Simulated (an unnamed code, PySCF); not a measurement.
# Timings for C5H7FO2S: KT3, PBE0 and more

C5H7FO2S (SMILES O=S1(=O)C=CCC(F)C1) has 16 atoms, and is taken here as neutral and with spin multiplicity 1. An NMR calculation at the PBE0/pcSseg-1 level (195 basis functions) took 52 s in PySCF, on 1 thread of an Arm Neoverse N1.

Neighbour distances include: S–O 1.43 to 1.44 Å, C–S 1.79 to 1.82 Å, C–F 1.38 Å, C–C 1.32 to 1.52 Å. NMR calculations, run with PySCF 2.14.0 (with in-house routines). Settings: density fitting. Each one ran with 1 thread of an Arm Neoverse N1.

| Method | Basis | Mean C shielding (ppm) | Mean H shielding (ppm) | HOMO–LUMO gap (eV) | Wall time | Notes |
| --- | --- | --- | --- | --- | --- | --- |
| KT3 | def2-SVP (165 functions) | 108.5 | 27.74 | 4.99 | 53 s |  |
| PBE0 | pcSseg-1 (195 functions) | 92.6 | 27.38 | 7.26 | 52 s | also field gradients |

No ratio is drawn from the two times, since the runs differ in settings.

Another geometry was used too. Neighbour distances include: S–O 1.43 to 1.44 Å, C–S 1.79 to 1.83 Å, C–F 1.38 Å, C–C 1.32 to 1.53 Å. Single point, run with the unnamed code. Settings: def2-SVP (165 functions); no search from other starts. r²SCAN-D4 result: energy −842.41831 hartree.

The r²SCAN-D4/def2-SVP run was launched with `dft run input.yaml --threads 4 --pin off --max-ram 7830MiB --events-out events.jsonl --progress --plain --runs-dir runs`.

Each time is the wall time of a single run on a host shared with other jobs, which makes it rough. The unnamed code was a development build of December 2026. Results belong to these settings; their convergence is not shown here.
